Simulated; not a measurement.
# What PBE and RPA@PBE cost for Cs2I2

Cs2I2 has 4 atoms, and is taken here as neutral and with spin multiplicity 3, which need not be its ground state. A run at the RPA@PBE/def2-TZVP level (158 basis functions) took 7.0 s, on 4 threads of an Arm Neoverse V2, building on an earlier run. Every run below took under a minute.

Neighbour distances: Cs–I 3.85 Å, I–I 3.34 Å. Single points, run with an electronic-structure code. Settings: def2-TZVP (158 functions); unrestricted; no search from other starts; core potential; started from an earlier run. Each one ran with 4 threads of an Arm Neoverse V2.

| Method | Energy (hartree) | Correlation energy (hartree) | Wall time | Notes |
| --- | --- | --- | --- | --- |
| PBE-D4 | −635.82539 | – | 3.7 s |  |
| revPBE-D4 | −635.98106 | – | 4.2 s |  |
| B97M-V | −635.83202 | – | 16 s |  |
| r²SCAN-D4 | −636.08465 | – | 9.0 s |  |
| CAM-B3LYP-D4 | −635.77373 | – | 6.5 s |  |
| PBE0-D4 | −635.85829 | – | 5.5 s |  |
| ωB97M-V | −635.64489 | – | 57 s |  |
| MP2 | −634.34820 | −1.20068 | 3.8 s | 8 frozen orbitals |
| RPA@PBE | −634.68465 | −1.56903 | 7.0 s | 8 frozen orbitals |

No ratio to PBE-D4 is drawn for the higher levels, because of a start from an earlier run.

The RPA@PBE run was launched with `dft run in.yaml --threads 4 --pin off --events-out ev --progress --plain --max-ram 3916MiB`.

Each time is the wall time of a single run on a shared host, where other jobs can slow it. The program was a development build of December 2026, and later builds may differ in speed. Results belong to these settings; their convergence is not shown here.
